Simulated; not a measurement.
# How long does CCSD(T) take for C5H9FSi2?

C5H9FSi2 has 17 atoms, and is taken here as neutral and with spin multiplicity 1. A run at the CCSD(T)/def2-SVP level (165 basis functions) finished in 53 s, on 4 threads of an Arm Neoverse V1. Every run below took under a minute.

Neighbour distances include: Si–Si 2.64 Å, Si–F 1.63 Å, Si–C 1.89 to 1.94 Å, C–C 1.21 to 1.46 Å. Single points, run with an electronic-structure code. Each one ran with 4 threads of an Arm Neoverse V1.

| Method | Basis | Energy (hartree) | Correlation energy (hartree) | Wall time | Notes |
| --- | --- | --- | --- | --- | --- |
| MP2 | def2-TZVPP (396 functions) | −873.33908 | −1.29722 | 14 s | 16 frozen orbitals |
| CCSD(T) | def2-SVP (165 functions) | −872.63726 | −1.14710 | 53 s | 16 frozen orbitals |

No ratio is drawn from the two times, since the runs differ in settings.

Another geometry was used too. Neighbour distances include: Si–Si 2.76 Å, Si–F 1.62 Å, Si–C 1.91 to 1.94 Å, C–C 1.20 to 1.45 Å. Single point, computed with an electronic-structure code. Settings: def2-SVP (165 functions); no search from other starts. r²SCAN-D4 took 2.4 s on 4 threads of an Arm Neoverse V1. Result: energy −874.15987 hartree.

The CCSD(T)/def2-SVP run was launched with `dft run input.yaml --threads 4 --pin off --max-ram 7830MiB --events-out events.jsonl --progress --plain --runs-dir runs`.

Times are wall-clock times, each measured once on a shared host, where other jobs can slow it. The program was a development build of December 2026, and later builds may differ in speed. Unless noted, its times include a search for a lower state from other starts. Results belong to these settings; their convergence is not shown here.
